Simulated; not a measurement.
# Timings for CH2F2Si2: HF and r²SCAN

CH2F2Si2 (SMILES C#[Si][SiH](F)F) has 7 atoms, and is taken here as neutral and with spin multiplicity 1. A run at the r²SCAN-D4/def2-SVP level (88 basis functions) finished in 0.92 s, on 1 thread of an AMD EPYC 9R45 (Zen 5). Every run below took under ten seconds.

Neighbour distances include: Si–Si 2.27 Å, Si–F 1.61 Å, Si–C 1.70 Å, Si–H 1.46 Å. Single points, computed with an electronic-structure code. Each one ran with 1 thread of an AMD EPYC 9R45 (Zen 5).

| Method | Basis | Energy (hartree) | HOMO–LUMO gap (eV) | Wall time | Notes |
| --- | --- | --- | --- | --- | --- |
| r²SCAN-D4 | def2-SVP (88 functions) | −817.40703 | 2.58 | 0.92 s | no search from other starts |
| HF | STO-3G (35 functions) | −805.64158 | – | 0.12 s |  |

No ratio is drawn from the two times, since the runs differ in settings.

The r²SCAN-D4/def2-SVP run was launched with `dft run input.yaml --threads 1 --pin off --max-ram 2610MiB --events-out events.jsonl --progress --plain --runs-dir runs`.

Each time is the wall time of a single run on a host shared with other jobs, which makes it rough. The program was a development build of December 2026, and later builds may differ in speed. Unless noted, its times include a search for a lower state from other starts. Results belong to these settings; their convergence is not shown here.
